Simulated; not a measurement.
Sn2Si8H18: results and run times by method

Sn2Si8H18 has 28 atoms, and is taken here as neutral and with spin multiplicity 3, which need not be its ground state. A run at the PBE0-D4/def2-SVP level (286 basis functions) needed 51 s, on 4 threads of an Arm Neoverse V2. Every run below took under a minute.

Neighbour distances include: Sn–Sn 2.78 Å, Sn–Si 2.57 to 2.58 Å, Si–Si 2.35 Å, Sn–H 1.72 Å. Single points, run with an electronic-structure code. Settings: def2-SVP (286 functions); unrestricted; no search from other starts; core potential. Each run used 4 threads of an Arm Neoverse V2.

Method   Energy (hartree)  Wall time  Notes
PBE-D4   −2753.33467       19 s       started from an earlier run
PBE0-D4  −2753.59237       51 s

No cost ratio is given, since the runs differ in settings.

The PBE0-D4 run was launched with:
    dft run in.yaml --threads 4 --pin off --events-out ev --progress --plain --max-ram 6963MiB

Each time is the wall time of a single run on a shared host, where other jobs can slow it. The program was a development build of December 2026, and later builds may differ in speed. The results hold for the settings shown, and need not be converged.
